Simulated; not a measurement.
# How long does HSE06 take for Hf8CuO16?

The system is a supercell of composition Hf8CuO16 with a charge of −1 per cell. A run at the HSE06 level (25 atoms, 1×1×1 shifted k mesh) needed 10 s, on one NVIDIA H100 GPU and 2 threads of an AMD EPYC 7R13 (Zen 3), building on an earlier run. Every run below took under a minute.

Cell: 25 atoms, edges of 7.471, 6.784 and 7.336 Å, angles of 63.8°, 65.7° and 61.7°, 11.36 Å³ per atom. Single points with forces, computed with an electronic-structure code. Settings: a 1×1×1 shifted k mesh; no spin polarisation. Each run used one NVIDIA H100 GPU and 2 threads of an AMD EPYC 7R13 (Zen 3).
- PBE (plane waves to 550 eV with PAW (an earlier set)): 2.5 s; gap 1.54 eV, largest force 0.006 eV/Å
- r²SCAN (plane waves to 500 eV with PAW (an earlier set)): 5.0 s; gap 1.74 eV, largest force 0.266 eV/Å
- HSE06 (plane waves to 420 eV with PAW (an earlier set); started from an earlier run; also populations and analysis of states): 10 s; gap 2.42 eV, largest force 0.306 eV/Å

No ratio to PBE is drawn for r²SCAN or HSE06, since the runs differ in settings. At one k point in this cell, the results of HSE06 may be off.

Each time is the wall time of a single run on a shared host, where other jobs can slow it. Other jobs may have used the GPU too. The program was a development build of December 2026, and later builds may differ in speed. Gaps lie between the cell's highest filled and lowest empty level on the k mesh. The 1×1×1 mesh is coarse, and a denser one would cost more. The results hold for the settings shown, and need not be converged.
